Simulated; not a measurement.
Al3H11O10 at 8 levels of theory: results, times and hardware

Al3H11O10 has 24 atoms, and is taken here as neutral and with spin multiplicity 1. A run at the MP2/def2-SVP level (249 basis functions) took 8.5 s, on 4 threads of an Arm Neoverse V2, building on an earlier run.

Neighbour distances: Al–Al 2.88 Å, Al–O 1.73 to 1.96 Å, O–H 0.97 to 1.03 Å. Single points, run with an electronic-structure code. Settings: no search from other starts. Each run used 4 threads of an Arm Neoverse V2.

Method      Basis                      Energy (hartree)  Correlation energy (hartree)  HOMO–LUMO gap (eV)  Dipole (D)  Wall time  Notes
PBE-D4      def2-TZVP (487 functions)  −1486.02609       –                             5.09                –           12 s       started from an earlier run
revPBE-D4   def2-TZVP (487 functions)  −1486.83434       –                             5.15                –           12 s       started from an earlier run
r²SCAN-D4   def2-TZVP (487 functions)  −1486.80360       –                             6.03                4.22        26 s       started from an earlier run; also forces
HF          6-31G (151 functions)      −1481.12035       –                             15.04               –           1.9 s
B3LYP-D4    6-31G (151 functions)      −1486.58085       –                             6.65                –           4.7 s
PBE0-D4     def2-TZVP (487 functions)  −1486.08960       –                             7.69                –           29 s       started from an earlier run
r²SCANh-D4  def2-TZVP (487 functions)  −1486.74969       –                             6.95                –           38 s       started from an earlier run
MP2         def2-SVP (249 functions)   −1482.76974       −2.11240                      –                   –           8.5 s      25 frozen orbitals; started from an earlier run

On like hardware and at like settings, B3LYP-D4/6-31G took about 2.5 times as long as HF/6-31G. No ratio to HF/6-31G is drawn for PBE0-D4/def2-TZVP, r²SCANh-D4/def2-TZVP or MP2/def2-SVP, since the runs differ in settings.

The MP2/def2-SVP run was launched with:
    dft run in.yaml --threads 4 --pin off --events-out ev --progress --plain --max-ram 6963MiB

Each time is the wall time of a single run on a shared host, where other jobs can slow it. The program was a development build of December 2026, and later builds may differ in speed. The results hold for the settings shown, and need not be converged.
